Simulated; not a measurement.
# Timings for C2H3AlS: PBE, CCSD(T) and more

C2H3AlS has 7 atoms, and is taken here as neutral and with spin multiplicity 1. A run at the CCSD(T)/def2-TZVPP level (188 basis functions) needed 32 s, on 2 threads of an Arm Neoverse V2. Every run below took under a minute.

Neighbour distances include: Al–S 2.14 Å, C–S 1.86 Å, Al–C 2.07 to 2.08 Å, C–C 1.36 Å. Single points, run with an electronic-structure code. Settings: def2-TZVPP (188 functions). Each one ran with 2 threads of an Arm Neoverse V2.
- PBE-D4: 1.8 s; energy −718.20144 hartree
- r²SCAN-D4: 4.3 s; energy −718.50509 hartree
- B3LYP-D4: 2.6 s; energy −718.64973 hartree
- PBE0-D4: 3.1 s; energy −718.25692 hartree, HOMO–LUMO gap 4.63 eV
- ωB97M-V: 8.5 s; energy −718.52976 hartree
- CCSD(T) (12 frozen orbitals): 32 s; energy −717.51605 hartree, correlation energy −0.63485 hartree

On like hardware and at like settings, r²SCAN-D4 took about 2.4 times as long as PBE-D4, ωB97M-V about 4.7 times and CCSD(T) about 18 times.

The CCSD(T) run was launched with `dft run in.yaml --threads 2 --pin off --events-out ev --progress --plain --max-ram 4352MiB`.

Times are wall-clock times, each measured once on a host shared with other jobs, which makes it rough. The program was a development build of December 2026, and later builds may differ in speed. Unless noted, its times include a search for a lower state from other starts. Results belong to these settings; their convergence is not shown here.
